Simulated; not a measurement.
# MgH2SO5: results and run times by method

The system is a crystal of composition MgH2SO5. A relaxation of cell and atoms at the r²SCAN level (18 atoms, 4×4×4 k mesh) needed 35 s, on 8 threads of an Arm Neoverse V2.

Starting cell: 18 atoms, space group C2/c, edges of 5.138, 5.138 and 7.549 Å, angles of 107.3°, 107.3° and 95.8°, 9.88 Å³ per atom. Relaxations of cell and atoms, run with an electronic-structure code. Settings: a 4×4×4 k mesh; no spin polarisation.

| Method | Basis | Relaxed volume (Å³/atom) | Gap (eV) | Wall time | Hardware |
| --- | --- | --- | --- | --- | --- |
| LDA | PAW, 420 eV | 9.43 | 5.87 | 7.8 s | 8 threads, AMD EPYC 9R45 (Zen 5) |
| PBEsol | PAW, 420 eV | 9.90 | 5.67 | 19 s | 8 threads, Arm Neoverse V2 |
| r²SCAN | PAW, 500 eV | 9.89 | 6.45 | 35 s | 8 threads, Arm Neoverse V2 |

No ratio to LDA is drawn for r²SCAN, since the runs differ in hardware and settings.

The r²SCAN run was launched with `dft run input.yaml --threads 8 --pin off --max-ram 22528MiB --backend cpu --events-out ev --progress --plain --runs-dir out`.

Each time is the wall time of a single run on a shared host, where other jobs can slow it. The times of the program are those of a development build of December 2026. Gaps are read on the k mesh, which can miss the band edges. Results belong to these settings; their convergence is not shown here.
